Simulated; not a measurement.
# Timings for C2H2In: PBE, CCSD(T) and more

C2H2In has 5 atoms, and is taken here as neutral and with spin multiplicity 2. A run at the CCSD(T)/def2-TZVPP level (140 basis functions) needed 83 s, on 2 threads of an Arm Neoverse V2. Every run below took under five minutes.

Neighbour distances: In–C 2.30 Å, C–C 1.28 Å, C–H 1.08 to 1.09 Å. Single points, computed with an electronic-structure code. Settings: def2-TZVPP (140 functions); unrestricted; core potential. Each run used 2 threads of an Arm Neoverse V2.

| Method | Energy (hartree) | Correlation energy (hartree) | Wall time | Notes |
| --- | --- | --- | --- | --- |
| PBE-D4 | −267.39157 | – | 3.2 s |  |
| r²SCAN-D4 | −267.50860 | – | 7.0 s |  |
| B3LYP-D4 | −267.56604 | – | 3.2 s |  |
| PBE0-D4 | −267.38778 | – | 2.9 s |  |
| ωB97M-V | −267.39241 | – | 12 s |  |
| CCSD(T) | −266.65773 | −0.60617 | 83 s | 6 frozen orbitals |

No ratio to PBE-D4 is drawn for the higher levels, because of different settings or searches for a lower state. ⟨S²⟩ of the unrestricted determinant reaches 0.93, against 0.75 for a pure spin state.

The CCSD(T) run was launched with `dft run in.yaml --threads 2 --pin off --events-out ev --progress --plain --max-ram 4352MiB`.

Times are wall-clock times, each measured once on a host shared with other jobs, which makes it rough. The times of the program are those of a development build of December 2026. Unless noted, its times include a search for a lower state from other starts. Results belong to these settings; their convergence is not shown here.
